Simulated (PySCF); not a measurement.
# C2H2Br at 6 levels of theory: results, times and hardware

C2H2Br (SMILES C#C.[Br]) has 5 atoms, and is taken here as neutral and with spin multiplicity 2. A run at the B3LYP-D3(BJ)/def2-TZVP level (122 basis functions) needed 4.8 s in PySCF, on 1 thread of an Arm Neoverse V1. Every run below took under a minute.

Neighbour distances: C–C 1.22 Å, C–H 1.08 Å. No bond of normal length joins C2H2 and Br, which come within 2.78 Å. Single points, run with PySCF 2.14.0 (with in-house routines). Settings: def2-TZVP (122 functions); unrestricted; density fitting. Hardware for each run: 1 thread of an Arm Neoverse V1.

| Method | Energy (hartree) | Dipole (D) | Wall time |
| --- | --- | --- | --- |
| LDA | −2647.19736 | 2.65 | 5.2 s |
| PBE-D3(BJ) | −2650.99015 | 2.56 | 6.2 s |
| TPSS-D3(BJ) | −2651.40711 | 2.62 | 13 s |
| B3LYP-D3(BJ) | −2651.51935 | 2.39 | 4.8 s |
| HSE06 | −2651.06797 | 2.31 | 9.7 s |
| PBE0-D3(BJ) | −2651.08068 | 2.28 | 5.0 s |

At the same numerical settings on the same kind of machine, PBE0-D3(BJ) took about 0.82 times as long as PBE-D3(BJ). A ratio under one can come from fewer iterations or a quieter host. No ratio to PBE-D3(BJ) is drawn for TPSS-D3(BJ), since the runs differ in settings.

Times are wall-clock times, each measured once on a shared host, where other jobs can slow it. Results belong to these settings; their convergence is not shown here.
